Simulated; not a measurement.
The cost of calculations on Al2H2Cl2F2

Al2H2Cl2F2 (SMILES [F][AlH-]1[Cl+][AlH-]([F])[Cl+]1) has 8 atoms, and is taken here as neutral and with spin multiplicity 1. A run at the CCSD(T)/def2-TZVPP level (258 basis functions) took 3.0 min, on 4 threads of an Arm Neoverse V2. Every run below took under five minutes.

Neighbour distances: Al–Cl 2.28 Å, Al–F 1.64 Å, Al–H 1.56 Å. Single points, run with an electronic-structure code. Each run used 4 threads of an Arm Neoverse V2.

Method      Basis                       Energy (hartree)  Correlation energy (hartree)  HOMO–LUMO gap (eV)  Wall time  Notes
BLYP-D4     def2-TZVPP (258 functions)  −1606.60903       –                             6.84                2.1 s
revPBE-D4   def2-TZVPP (258 functions)  −1606.27184       –                             6.90                2.1 s
B97M-V      def2-TZVPP (258 functions)  −1606.19067       –                             7.48                8.5 s
r²SCAN-D4   def2-TZVPP (258 functions)  −1606.42355       –                             7.57                5.5 s      also forces
HSE06-D4    def2-TZVPP (258 functions)  −1605.85704       –                             8.18                4.3 s
PBE0-D4     def2-TZVPP (258 functions)  −1605.89309       –                             8.95                4.0 s
r²SCAN0-D4  def2-TZVPP (258 functions)  −1606.38227       –                             9.43                6.5 s
PBE-QIDH    def2-TZVPP (258 functions)  −1605.53060       –                             –                   6.0 s      22 frozen orbitals
MP2         def2-QZVPP (454 functions)  −1604.54441       −1.14632                      –                   18 s       22 frozen orbitals
RPA@PBE     def2-TZVPP (258 functions)  −1604.92874       −1.66001                      –                   4.9 s      22 frozen orbitals
CCSD(T)     def2-TZVPP (258 functions)  −1604.47206       −1.12486                      –                   3.0 min    22 frozen orbitals

With matching settings and hardware, PBE-QIDH/def2-TZVPP took about 2.9 times as long as BLYP-D4/def2-TZVPP, RPA@PBE/def2-TZVPP about 2.3 times and CCSD(T)/def2-TZVPP about 85 times. No ratio to BLYP-D4/def2-TZVPP is drawn for r²SCAN-D4/def2-TZVPP or MP2/def2-QZVPP, since the runs differ in settings.

The CCSD(T)/def2-TZVPP run was launched with:
    dft run in.yaml --threads 4 --pin off --events-out ev --progress --plain --max-ram 10444MiB

Each time is the wall time of a single run on a shared host, where other jobs can slow it. The times of the program are those of a development build of December 2026. Unless noted, its times include a search for a lower state from other starts. Results belong to these settings; their convergence is not shown here.
